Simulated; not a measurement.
# CsSrBr3 at 7 levels of theory: results, times and hardware

The system is a periodic cell of composition CsSrBr3. A run at the HSE06 level (5 atoms, 4×4×4 k mesh) needed 2.9 min, on 4 threads of an Intel Xeon 6975P-C (Granite Rapids). Every run below took under five minutes.

Cell: 5 atoms, edges of 5.967, 5.966 and 5.966 Å, angles of 90°, 42.48 Å³ per atom. Single points with forces, stress and bands on a path, run with an electronic-structure code. Settings: a 4×4×4 k mesh; no spin polarisation.

| Method | Basis | Gap (eV) | Pressure (GPa) | Largest force (eV/Å) | Wall time | Hardware |
| --- | --- | --- | --- | --- | --- | --- |
| LDA | PAW, 420 eV | 3.85 | −1.7 | 0.025 | 2.8 s | 4 threads, Intel Xeon 6975P-C (Granite Rapids) |
| PBE | PAW, 420 eV | 4.24 | 0.5 | 0.002 | 12 s | 2 threads, Arm Neoverse V2 |
| r²SCAN | PAW, 500 eV | 4.92 | 0.0 | 0.002 | 6.2 s | 4 threads, Intel Xeon 6975P-C (Granite Rapids) |
| HF | PAW, 420 eV | 11.70 | 2.3 | 0.022 | 4.0 min | 4 threads, Intel Xeon 6975P-C (Granite Rapids) |
| HSE06 | PAW, 420 eV | 5.38 | 0.2 | 0.003 | 2.9 min | 4 threads, Intel Xeon 6975P-C (Granite Rapids) |
| PBE0 | PAW, 420 eV | 6.09 | 0.2 | 0.003 | 2.9 min | 4 threads, Intel Xeon 6975P-C (Granite Rapids) |

With matching settings and hardware, PBE0 took about 62 times as long as LDA. No ratio to LDA is drawn for r²SCAN, since the runs differ in settings. The gap is 1.14 eV wider with HSE06 than with PBE.

Starting cell: 5 atoms, space group P1, edges of 6.032, 6.029 and 6.028 Å, angles of 89.9°, 90.2° and 90.5°, 43.84 Å³ per atom. Relaxations of cell and atoms, computed with an electronic-structure code. Settings: a 4×4×4 k mesh; no spin polarisation. Each one ran with 4 threads of an Intel Xeon 6975P-C (Granite Rapids).

| Method | Basis | Relaxed volume (Å³/atom) | Gap (eV) | Wall time |
| --- | --- | --- | --- | --- |
| PBEsol | PAW, 420 eV | 41.40 | 4.19 | 25 s |
| r²SCAN | PAW, 500 eV | 42.48 | 4.92 | 46 s |

No ratio is drawn from the two times, since the runs differ in settings.

The HSE06 run was launched with `dft run input.yaml --threads 4 --pin off --max-ram 5529MiB --backend cpu --events-out ev --progress --plain --runs-dir out`.

Each time is the wall time of a single run on a host shared with other jobs, which makes it rough. The program was a development build of December 2026, and later builds may differ in speed. Gaps are read on the k mesh, which can miss the band edges. Results belong to these settings; their convergence is not shown here.
